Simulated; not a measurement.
# CH2BFGa: results and run times by method

CH2BFGa (SMILES FB[CH+][Ga]) has 6 atoms, and is taken here with a charge of +1 and with spin multiplicity 3, which need not be its ground state. A run at the CCSD(T)/def2-TZVP level (153 basis functions) needed 9.3 min, on 1 thread of an Intel Xeon at 2.5 GHz (Skylake/Cascade Lake). Every run below took under ten minutes.

Neighbour distances include: Ga–C 2.17 Å, B–F 1.34 Å, B–C 1.56 Å, C–H 1.10 Å. Single points, computed with an electronic-structure code. Settings: unrestricted. Hardware for each run: 1 thread of an Intel Xeon at 2.5 GHz (Skylake/Cascade Lake).

| Method | Basis | Energy (hartree) | Correlation energy (hartree) | Wall time | Notes |
| --- | --- | --- | --- | --- | --- |
| PBE0 | def2-TZVPD (186 functions) | −2088.17808 | – | 25 s | also forces |
| CCSD(T) | def2-TZVP (153 functions) | −2086.90653 | −0.67986 | 9.3 min | 12 frozen orbitals |

No cost ratio is given, since the runs differ in settings.

Another geometry was used too. Neighbour distances include: Ga–C 2.46 Å, B–F 1.35 Å, B–C 1.50 Å, C–H 1.08 Å. Single point, run with an electronic-structure code. Settings: def2-SVP (84 functions); unrestricted; no search from other starts. r²SCAN-D4 took 6.9 s on 1 thread of an Intel Xeon at 2.5 GHz (Skylake/Cascade Lake). Result: energy −2088.07198 hartree.

The CCSD(T)/def2-TZVP run was launched with `dft run input.yaml --threads 1 --pin off --max-ram 2610MiB --events-out events.jsonl --progress --plain --runs-dir runs`.

Times are wall-clock times, each measured once on a shared host, where other jobs can slow it. The times of the program are those of a development build of December 2026. Unless noted, its times include a search for a lower state from other starts. The results hold for the settings shown, and need not be converged.
